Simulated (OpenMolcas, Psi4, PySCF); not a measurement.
The cost of calculations on SiNH4OCl

SiNH4OCl (SMILES N[SiH](O)Cl) has 8 atoms, and is taken here as neutral and with spin multiplicity 3, which need not be its ground state. A run at the CCSD(T)/6-31G* level (72 basis functions) took 63 s in Psi4, on 1 thread of an AMD EPYC 7R43 (Zen 3).

Neighbour distances include: Si–Cl 2.06 Å, Si–O 1.63 Å, Si–N 1.70 Å, Si–H 1.47 Å. Single points, computed with Psi4 1.11. Settings: 6-31G* (72 functions); unrestricted.

Method   Energy (hartree)  Correlation energy (hartree)  Dipole (D)  Wall time  Hardware                                             Notes
PBE      −881.40364        –                             1.45        38 s       1 thread, AMD EPYC 7R43 (Zen 3)                      also forces
r²SCAN   −881.76907        –                             1.58        1.9 min    1 thread, Intel Xeon Platinum 8259CL (Cascade Lake)  also forces
HF       −879.90454        –                             1.84        3.6 s      1 thread, AMD EPYC 7R43 (Zen 3)
B3LYP    −881.92199        –                             1.72        48 s       1 thread, AMD EPYC 7R43 (Zen 3)                      also forces
HSE06    −881.51800        –                             1.84        1.8 min    1 thread, AMD EPYC 7R43 (Zen 3)                      also forces
PBE0     −881.44740        –                             5.88        80 s       1 thread, Intel Xeon Platinum 8259CL (Cascade Lake)  also forces
B2PLYP   −881.47507        –                             –           22 s       1 thread, Intel Xeon 6975P-C (Granite Rapids)        12 frozen orbitals; density fitting for correlation
MP2      −880.42599        −0.52145                      –           5.4 s      1 thread, AMD EPYC 7R43 (Zen 3)                      12 frozen orbitals
MP3      −880.45864        −0.55410                      –           6.0 s      1 thread, Intel Xeon 6975P-C (Granite Rapids)        12 frozen orbitals
CCSD     −880.46782        −0.56328                      –           35 s       1 thread, AMD EPYC 7R43 (Zen 3)                      12 frozen orbitals
CCSD(T)  −880.48041        −0.57587                      –           63 s       1 thread, AMD EPYC 7R43 (Zen 3)                      12 frozen orbitals

On like hardware and at like settings, CCSD(T) took about 12 times as long as MP2. No ratio to MP2 is drawn for MP3, since the runs differ in hardware. MP2 gives 91 % of the correlation energy of CCSD(T).

The geometry is the same as above. Single points, computed with OpenMolcas 26.06. Settings: 6-31G* (72 functions). Each one ran with 1 thread of an Intel Xeon Platinum 8375C (Ice Lake).

Method   Energy (hartree)  Dipole (D)  Notes
PBE      −881.40364        1.45        unrestricted
r²SCAN   −881.76916        1.58        unrestricted
HF       −879.90454        1.84        unrestricted
B3LYP    −881.92199        1.72        unrestricted
CCSD(T)  −880.48038        –           12 frozen orbitals; restricted open-shell

The geometry is the same as above. Single points, run with PySCF 2.14.0. Settings: 6-31G* (72 functions); unrestricted. Each run used 1 thread of an Arm Neoverse V2.

Method   Energy (hartree)  Correlation energy (hartree)  Dipole (D)  Notes
PBE      −881.40364        –                             1.45
r²SCAN   −881.76915        –                             1.58
PBE0     −881.47204        –                             1.85
CCSD(T)  −880.48041        −0.57587                      –           12 frozen orbitals

The CCSD(T) (Psi4) run was launched with:
    python calc.py

Each time is the wall time of a single run on a shared host, where other jobs can slow it. Results belong to these settings; their convergence is not shown here.
